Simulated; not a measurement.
# The cost of calculations on Al14SiO24

The system is a supercell of composition Al14SiO24 with a charge of −1 per cell. A run at the HSE06 level (39 atoms, 1×1×1 shifted k mesh) finished in 2.1 min, on 8 threads of an Arm Neoverse V1, building on an earlier run. Every run below took under five minutes.

Cell: 39 atoms, edges of 5.181, 10.361 and 10.361 Å, angles of 55.3°, 8.98 Å³ per atom. Single points with forces, run with an electronic-structure code. Settings: a 1×1×1 shifted k mesh; spin-polarised; total moment held. Hardware for each run: 8 threads of an Arm Neoverse V1.

| Method | Basis | Gap (eV) | Largest force (eV/Å) | Net moment (μB) | Wall time | Notes |
| --- | --- | --- | --- | --- | --- | --- |
| PBE | PAW (an earlier set), 550 eV | 0.11 | 0.010 | 1.00 | 8.2 s |  |
| r²SCAN | PAW (an earlier set), 500 eV | 0.13 | 0.266 | 1.00 | 13 s |  |
| HSE06 | PAW (an earlier set), 420 eV | 0.65 | 0.670 | 1.00 | 2.1 min | started from an earlier run; also populations, field gradients and analysis of states |

No ratio to PBE is drawn for r²SCAN or HSE06, since the runs differ in settings. At one k point in this cell, the results of HSE06 may be off.

The HSE06 run was launched with `dft run input.yaml --threads 8 --pin off --max-ram 19783MiB --backend cpu --events-out ev --progress --plain --runs-dir out`.

Each time is the wall time of a single run on a host shared with other jobs, which makes it rough. The program was a development build of December 2026, and later builds may differ in speed. With spin, its times can include a search for a lower state. Gaps lie between the cell's highest filled and lowest empty level on the k mesh. The 1×1×1 mesh is coarse, and a denser one would cost more. The results hold for the settings shown, and need not be converged.
